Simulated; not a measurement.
# BaBiO2Cl: results and run times by method

The system is a crystal of composition BaBiO2Cl. A run at the HSE06 level (5 atoms, 6×6×6 k mesh) took 4.7 min, on 4 threads of an Arm Neoverse V1. Every run below took under ten minutes.

Cell: 5 atoms, space group I4mm, edges of 7.152 Å, angles of 147.5°, 147.5° and 46.7°, 21.10 Å³ per atom. Single points with forces and stress, run with an electronic-structure code. Settings: no spin polarisation. Each one ran with 4 threads of an Arm Neoverse V1.

| Method | Basis | k mesh | Gap (eV) | Pressure (GPa) | Largest force (eV/Å) | Wall time | Notes |
| --- | --- | --- | --- | --- | --- | --- | --- |
| PBE | PAW, 420 eV | 10×10×10 | 1.81 | 3.1 | 0.344 | 12 s | also bands on a path |
| r²SCAN | PAW, 500 eV | 10×10×10 | 2.22 | 1.1 | 0.017 | 19 s | also bands on a path |
| HSE06 | PAW, 420 eV | 6×6×6 | 2.99 | 0.5 | 0.340 | 4.7 min | also bands on a path |
| LC-ωPBE | PAW, 420 eV | 6×6×6 | 7.69 | −1.1 | 0.670 | 2.4 min |  |
| PBE0 | PAW, 420 eV | 6×6×6 | 3.69 | 0.4 | 0.333 | 5.2 min | also bands on a path and fields on a grid |

No ratio to PBE is drawn for the higher levels, since the runs differ in settings.

Starting cell: 5 atoms, space group I4mm, edges of 7.171 Å, angles of 147.3°, 147.3° and 46.9°, 21.42 Å³ per atom. Relaxations of cell and atoms, computed with an electronic-structure code. Settings: an 8×8×8 k mesh; no spin polarisation. Hardware for each run: 4 threads of an Arm Neoverse V1.

| Method | Basis | Relaxed volume (Å³/atom) | Gap (eV) | Wall time | Notes |
| --- | --- | --- | --- | --- | --- |
| PBE-D4 | PAW, 420 eV | 21.47 | 1.75 | 28 s |  |
| r²SCAN+rVV10 | PAW, 500 eV | 21.10 | 2.19 | 89 s | also fields on a grid |

No ratio is drawn from the two times, since the runs differ in settings.

The HSE06 run was launched with `dft run input.yaml --threads 4 --pin off --max-ram 5529MiB --backend cpu --events-out ev --progress --plain --runs-dir out`.

Each time is the wall time of a single run on a host shared with other jobs, which makes it rough. The times of the program are those of a development build of December 2026. Gaps are read on the k mesh, which can miss the band edges. Results belong to these settings; their convergence is not shown here.
